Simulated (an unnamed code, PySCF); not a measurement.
How long does CCSD(T) take for CH9NSSi2?

CH9NSSi2 (SMILES CS[SiH2][SiH2]N) has 14 atoms, and is taken here as neutral and with spin multiplicity 1. A run at the CCSD(T)/def2-TZVPP level (314 basis functions) finished in 9.0 s in the unnamed code, on one NVIDIA H100 GPU and 2 threads of an AMD EPYC 7R13 (Zen 3).

Neighbour distances include: Si–S 2.14 Å, Si–Si 2.34 Å, C–S 1.82 Å, Si–N 1.72 Å. Single points, computed with the unnamed code. Hardware for each run: one NVIDIA H100 GPU and 2 threads of an AMD EPYC 7R13 (Zen 3).

Method     Basis                       Energy (hartree)  Correlation energy (hartree)  HOMO–LUMO gap (eV)  Dipole (D)  Wall time  Notes
PBE-D4     def2-TZVPP (314 functions)  −1074.97781       –                             4.38                1.76        3.4 s      also forces
r²SCAN-D4  def2-TZVPP (314 functions)  −1075.43594       –                             4.90                1.83        2.3 s      also forces
PBE0-D4    def2-TZVPP (314 functions)  −1075.08281       –                             6.36                –           2.0 s
ωB97M-V    def2-TZVPP (314 functions)  −1075.44603       –                             10.16               1.76        7.5 s      also forces
ωB97X-V    def2-TZVPP (314 functions)  −1075.39217       –                             10.64               –           2.8 s
B2PLYP     def2-TZVPP (314 functions)  −1075.11222       –                             –                   –           4.5 s      17 frozen orbitals
MP2        def2-QZVPP (594 functions)  −1073.99451       −0.88371                      –                   –           6.5 s      17 frozen orbitals
CCSD(T)    def2-TZVPP (314 functions)  −1074.00488       −0.92817                      –                   –           9.0 s      17 frozen orbitals

No ratio to PBE-D4/def2-TZVPP is drawn for the higher levels, because of different settings or a GPU on a shared host.

Another geometry was used too. Neighbour distances include: Si–S 2.15 Å, Si–Si 2.34 Å, C–S 1.82 Å, Si–N 1.74 Å. NMR calculations, run with PySCF 2.14.0 (with in-house routines). Settings: pcSseg-1 (151 functions); density fitting. Hardware for each run: 1 thread of an Arm Neoverse V1.

Method  Mean C shielding (ppm)  Mean H shielding (ppm)  HOMO–LUMO gap (eV)
PBE     160.9                   28.42                   4.49
PBE0    166.5                   28.56                   6.53

The CCSD(T)/def2-TZVPP run was launched with:
    dft run in.yaml --threads 2 --pin off --events-out ev --progress --plain --max-ram 22528MiB --backend cuda --devices 0, --max-vram 18GiB

Times are wall-clock times, each measured once on a host shared with other jobs, which makes it rough. Other jobs may have used the GPU too. The times of the unnamed code are those of a development build of December 2026. Unless noted, its times include a search for a lower state from other starts. Results belong to these settings; their convergence is not shown here.
